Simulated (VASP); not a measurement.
# The cost of calculations on Br

The system is a crystal of composition Br. A relaxation of cell and atoms at the r²SCAN level (2 atoms, 6×6×6 k mesh) took 11 min in VASP, with 1 MPI rank on an Intel Xeon.

Starting cell: 2 atoms, space group R-3m, edges of 4.754 Å, angles of 54.5°, 33.11 Å³ per atom. Relaxations of cell and atoms, computed with VASP 6.6.1. Settings: a 6×6×6 k mesh; no spin polarisation.

| Method | Basis | Relaxed volume (Å³/atom) | Gap (eV) | Wall time | Hardware |
| --- | --- | --- | --- | --- | --- |
| PBEsol | PAW (Br), 500 eV | 27.55 | none | 8.9 min | 1 MPI rank, Intel Xeon Platinum 8481C (Sapphire Rapids) |
| r²SCAN | PAW (Br), 550 eV | 28.86 | none | 11 min | 1 MPI rank, Intel Xeon |

No cost ratio is given, since the runs differ in hardware and settings. The time of r²SCAN includes a first relaxation with PBE, which took 2.8 min.

Each step of the r²SCAN run was launched with `mpirun -np 1 vasp_std > vasp.out`.

Times are wall-clock times, each measured once on a host shared with other jobs, which makes it rough. The results hold for the settings shown, and need not be converged.
